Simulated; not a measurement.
# Ga32Sb33: results and run times by method

The system is a supercell of composition Ga32Sb33. A run at the HSE06 level (65 atoms, 1×1×1 shifted k mesh) finished in 1.9 min, on one NVIDIA GB200 GPU and 8 threads of an Arm Neoverse V2.

Cell: 65 atoms, edges of 12.227 Å, angles of 90°, 28.12 Å³ per atom. Single point with forces, populations and analysis of states, computed with an electronic-structure code. Settings: plane waves to 420 eV with PAW; a 1×1×1 shifted k mesh; spin-polarised; symmetry off. HSE06 took 1.9 min on one NVIDIA GB200 GPU and 8 threads of an Arm Neoverse V2. Result: largest force 0.276 eV/Å.

At one k point in this cell, the results of HSE06 may be off.

Starting cell: 65 atoms, edges of 12.227 Å, angles of 90°, 28.12 Å³ per atom. Its atoms' positions may differ from those above. Relaxation of the atoms, run with an electronic-structure code. Further output: populations. Settings: plane waves to 420 eV with PAW; a 1×1×1 shifted k mesh; spin-polarised; symmetry off. PBEsol took 32 s on one NVIDIA H100 GPU and 11 threads of an AMD EPYC 7R13 (Zen 3). Result: gap 0.05 eV, net moment 0.85 μB.

The HSE06 run was launched with `dft run in.yaml --threads 8 --pin off --max-ram 118750MiB --runs-dir r --events-out ev --progress --plain --backend cuda --devices 0, --max-vram 170GiB`.

Times are wall-clock times, each measured once on a host shared with other jobs, which makes it rough. Other jobs may have used the GPU too. The program was a development build of December 2026, and later builds may differ in speed. With spin, its times can include a search for a lower state. Gaps lie between the cell's highest filled and lowest empty level on the k mesh. The results hold for the settings shown, and need not be converged.
